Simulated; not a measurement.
# C4H8BBrO at 3 levels of theory: results, times and hardware

C4H8BBrO (SMILES C=CC(C)OBBr) has 15 atoms, and is taken here as neutral and with spin multiplicity 1. A run at the CCSD(T)/def2-SVP level (156 basis functions) finished in 59 s, on 4 threads of an Arm Neoverse V1. Every run below took under five minutes.

Neighbour distances include: B–Br 1.94 Å, C–O 1.45 Å, B–O 1.33 Å, C–C 1.34 to 1.52 Å. Single points, run with an electronic-structure code. Hardware for each run: 4 threads of an Arm Neoverse V1.
- MP2 (def2-TZVPP, 346 functions; 15 frozen orbitals): 12 s; energy −2829.53027 hartree, correlation energy −1.27752 hartree
- CCSD(T) (def2-SVP, 156 functions; 15 frozen orbitals): 59 s; energy −2828.79081 hartree, correlation energy −1.14035 hartree

No cost ratio is given, since the runs differ in settings.

Another geometry was used too. Neighbour distances include: B–Br 1.90 Å, C–O 1.43 Å, B–O 1.31 Å, C–C 1.32 to 1.53 Å. Single point, computed with an electronic-structure code. Settings: def2-SVP (156 functions); no search from other starts. r²SCAN-D4 took 2.4 s on 4 threads of an Arm Neoverse V1. Result: energy −2830.86215 hartree.

The CCSD(T)/def2-SVP run was launched with `dft run input.yaml --threads 4 --pin off --max-ram 7830MiB --events-out events.jsonl --progress --plain --runs-dir runs`.

Times are wall-clock times, each measured once on a shared host, where other jobs can slow it. The times of the program are those of a development build of December 2026. Unless noted, its times include a search for a lower state from other starts. The results hold for the settings shown, and need not be converged.
